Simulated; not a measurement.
# Timings for C5H9AlO2: r²SCAN, CCSD(T) and more

C5H9AlO2 (SMILES C[CH2][AlH-]1[O]C=CC=[O+]1) has 17 atoms, and is taken here as neutral and with spin multiplicity 1. A run at the CCSD(T)/def2-SVP level (161 basis functions) finished in 58 s, on 4 threads of an Arm Neoverse V1. Every run below took under a minute.

Neighbour distances include: Al–O 1.88 Å, Al–C 1.96 Å, C–O 1.27 Å, C–C 1.40 to 1.53 Å. Single points, run with an electronic-structure code. Each one ran with 4 threads of an Arm Neoverse V1.
- MP2 (def2-TZVPP, 385 functions; 12 frozen orbitals): 13 s; energy −587.80965 hartree, correlation energy −1.36071 hartree
- CCSD(T) (def2-SVP, 161 functions; 12 frozen orbitals): 58 s; energy −587.17166 hartree, correlation energy −1.20138 hartree

No cost ratio is given, since the runs differ in settings.

Another geometry was used too. Neighbour distances include: Al–O 1.83 to 1.84 Å, Al–C 2.00 Å, C–O 1.26 Å, C–C 1.39 to 1.54 Å. Single point, run with an electronic-structure code. Settings: def2-SVP (161 functions); no search from other starts. r²SCAN-D4 took 2.5 s on 4 threads of an Arm Neoverse V1. Result: energy −588.34799 hartree.

The CCSD(T)/def2-SVP run was launched with `dft run input.yaml --threads 4 --pin off --max-ram 7830MiB --events-out events.jsonl --progress --plain --runs-dir runs`.

Each time is the wall time of a single run on a host shared with other jobs, which makes it rough. The times of the program are those of a development build of December 2026. Unless noted, its times include a search for a lower state from other starts. Results belong to these settings; their convergence is not shown here.
